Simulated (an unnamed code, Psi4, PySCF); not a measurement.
How long does CCSDT(Q) take for C2H5N?

C2H5N has 8 atoms, and is taken here as neutral and with spin multiplicity 1. A run at the CCSDT(Q)/cc-pVTZ level (160 basis functions) took 3.0 min in the unnamed code, on one NVIDIA H100 GPU and 2 threads of an AMD EPYC 7R13 (Zen 3).

Neighbour distances: C–N 1.47 Å, C–C 1.48 Å, N–H 1.02 Å, C–H 1.08 to 1.09 Å. Single points, computed with the unnamed code.

Method          Basis                    Energy (hartree)  Correlation energy (hartree)  HOMO–LUMO gap (eV)  Wall time  Hardware                                            Notes
PBE             cc-pVTZ (160 functions)  −133.79637        –                             6.15                15 s       1 × NVIDIA H100 + 2 threads, AMD EPYC 7R13 (Zen 3)
revPBE          cc-pVTZ (160 functions)  −133.93404        –                             –                   17 s       1 × NVIDIA H100 + 2 threads, AMD EPYC 7R13 (Zen 3)
B97M-V          cc-pVTZ (160 functions)  −133.96227        –                             –                   24 s       1 × NVIDIA H100 + 2 threads, AMD EPYC 7R13 (Zen 3)
r²SCAN          cc-pVDZ (67 functions)   −133.84564        –                             –                   1.5 s      1 thread, AMD EPYC 7R13 (Zen 3)
HF              cc-pVTZ (160 functions)  −133.08943        –                             –                   1.9 s      1 thread, AMD EPYC 7R13 (Zen 3)                     unrestricted
B3LYP           cc-pVTZ (160 functions)  −133.97487        –                             –                   18 s       1 × NVIDIA H100 + 2 threads, AMD EPYC 7R13 (Zen 3)
HSE06           cc-pVTZ (160 functions)  −133.80287        –                             –                   16 s       1 × NVIDIA H100 + 2 threads, AMD EPYC 7R13 (Zen 3)
ωB97X-V         cc-pVTZ (160 functions)  −133.93026        –                             –                   20 s       1 × NVIDIA H100 + 2 threads, AMD EPYC 7R13 (Zen 3)
B2PLYP          cc-pVTZ (160 functions)  −133.85040        –                             –                   20 s       1 × NVIDIA H100 + 2 threads, AMD EPYC 7R13 (Zen 3)  3 frozen orbitals
RPA@PBE         cc-pVTZ (160 functions)  −133.96316        −0.90047                      –                   20 s       1 × NVIDIA H100 + 2 threads, AMD EPYC 7R13 (Zen 3)  3 frozen orbitals
SC-NEVPT2(8,8)  6-31G* (55 functions)    −133.45325        –                             –                   11 s       1 thread, AMD EPYC 7R13 (Zen 3)                     frozen core
CCSD(T)         cc-pVTZ (160 functions)  −133.68940        −0.59996                      –                   2.1 s      1 × NVIDIA H100 + 2 threads, AMD EPYC 7R13 (Zen 3)  3 frozen orbitals
CCSD(T)         cc-pVQZ (315 functions)  −133.73007        −0.63129                      –                   2.6 s      1 × NVIDIA H100 + 2 threads, AMD EPYC 7R13 (Zen 3)  3 frozen orbitals
BCCD(T)         cc-pVTZ (160 functions)  −133.68950        −0.60007                      –                   17 s       1 × NVIDIA H100 + 2 threads, AMD EPYC 7R13 (Zen 3)  3 frozen orbitals
CCSDT(Q)        cc-pVTZ (160 functions)  −133.69071        −0.60128                      –                   3.0 min    1 × NVIDIA H100 + 2 threads, AMD EPYC 7R13 (Zen 3)  3 frozen orbitals
CCSDTQ          STO-3G (20 functions)    −131.60214        −0.20360                      –                   19 s       1 thread, AMD EPYC 7R13 (Zen 3)                     3 frozen orbitals

No ratio to PBE/cc-pVTZ is drawn for the higher levels, because of different hardware or settings or a GPU on a shared host. CCSDT(Q)/cc-pVTZ lies 1.31 millihartree below CCSD(T)/cc-pVTZ. A busy host probably lengthened several of these runs.

Another geometry was used too. Neighbour distances: C–N 1.46 Å, C–C 1.47 Å, N–H 1.01 Å, C–H 1.08 to 1.09 Å. Single points, run with Psi4 1.11. Settings: def2-SVPD (100 functions).

Method      Energy (hartree)  Correlation energy (hartree)  HOMO–LUMO gap (eV)  Dipole (D)  Notes
PBE         −133.65993        –                             5.96                1.61        also forces
r²SCAN      −133.74785        –                             7.09                1.65        also forces
HF          −132.95076        –                             13.67               1.84        also forces
ωB97M-V     −133.76276        –                             11.58               1.71
DSD-PBEP86  −133.54755        –                             –                   –           3 frozen orbitals; density fitting for correlation
MP2         −133.41778        −0.46701                      –                   –           3 frozen orbitals
MP3         −133.44405        −0.49329                      –                   –           3 frozen orbitals
CCSD(T)     −133.46618        −0.51542                      –                   –           3 frozen orbitals

No ratio to PBE is drawn for the higher levels, since the runs differ in hardware or settings. MP2 gives 91 % of the correlation energy of CCSD(T).

Neighbour distances at the start: C–N 1.47 Å, C–C 1.49 Å, N–H 1.03 Å, C–H 1.10 Å. Geometry optimisations, computed with the unnamed code.

Method     Basis                       Energy (hartree)  Dipole (D)  Wall time  Hardware                                                 Notes
PBE-D4     def2-SVP (67 functions)     −133.65051        1.61        2.2 s      2 threads, Intel Xeon Platinum 8488C (Sapphire Rapids)
r²SCAN-D4  def2-TZVPP (163 functions)  −133.89445        1.66        23 s       4 threads, Intel Xeon at 2.5 GHz (Skylake/Cascade Lake)
PBE0-D4    def2-TZVPP (163 functions)  −133.81860        1.66        4.2 s      4 threads, Intel Xeon 6975P-C (Granite Rapids)
B2PLYP     def2-TZVPP (163 functions)  −133.85518        –           1.9 min    4 threads, Intel Xeon at 2.5 GHz (Skylake/Cascade Lake)  3 frozen orbitals

No ratio to PBE-D4/def2-SVP is drawn for r²SCAN-D4/def2-TZVPP, PBE0-D4/def2-TZVPP or B2PLYP/def2-TZVPP, since the runs differ in hardware and settings.

Neighbour distances: C–N 1.46 Å, C–C 1.47 Å, N–H 1.01 Å, C–H 1.08 to 1.09 Å. Single points, computed with PySCF 2.14.0.

Method   Basis                         Energy (hartree)  Correlation energy (hartree)  HOMO–LUMO gap (eV)  Dipole (D)  Notes
PBE      def2-SVPD (100 functions)     −133.65993        –                             5.96                1.61
r²SCAN   def2-SVPD (100 functions)     −133.74784        –                             7.09                1.65
B3LYP    def2-SVPD (100 functions)     −133.83505        –                             7.59                1.69
B2PLYP   def2-SVPD (100 functions)     −133.68570        –                             –                   –           3 frozen orbitals
CISD     ma-def2-TZVP (135 functions)  −133.59014        −0.49727                      –                   –           3 frozen orbitals
CCSD(T)  def2-SVPD (100 functions)     −133.46618        −0.51542                      –                   –           3 frozen orbitals

The CCSDT(Q)/cc-pVTZ run was launched with:
    dft run in.yaml --threads 2 --pin off --events-out ev --progress --plain --max-ram 34560MiB --backend cuda --devices 0, --max-vram 37GiB

Each time is the wall time of a single run on a host shared with other jobs, which makes it rough. Other jobs may have used the GPU too. The unnamed code was a development build of December 2026, and later builds may differ in speed. Unless noted, its times include a search for a lower state from other starts. Results belong to these settings; their convergence is not shown here.
